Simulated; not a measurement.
# C6H9 at 2 levels of theory: results, times and hardware

C6H9 (SMILES C[C+]1CC=CC1) has 15 atoms, and is taken here with a charge of +1 and with spin multiplicity 1. A run at the r²SCAN-D4/def2-SVP level (129 basis functions) finished in 2.6 s, on 2 threads of an Intel Xeon at 2.7 GHz. Every run below took under ten seconds.

Neighbour distances: C–C 1.33 to 1.49 Å, C–H 1.07 to 1.10 Å. Single points, run with an electronic-structure code. Each one ran with 2 threads of an Intel Xeon at 2.7 GHz.

| Method | Basis | Energy (hartree) | Wall time | Notes |
| --- | --- | --- | --- | --- |
| r²SCAN-D4 | def2-SVP (129 functions) | −233.41966 | 2.6 s | no search from other starts |
| HF | STO-3G (39 functions) | −229.42048 | 0.39 s |  |

No cost ratio is given, since the runs differ in settings.

The r²SCAN-D4/def2-SVP run was launched with `dft run input.yaml --threads 2 --pin off --max-ram 4350MiB --events-out events.jsonl --progress --plain --runs-dir runs`.

Times are wall-clock times, each measured once on a host shared with other jobs, which makes it rough. The times of the program are those of a development build of December 2026. Unless noted, its times include a search for a lower state from other starts. Results belong to these settings; their convergence is not shown here.
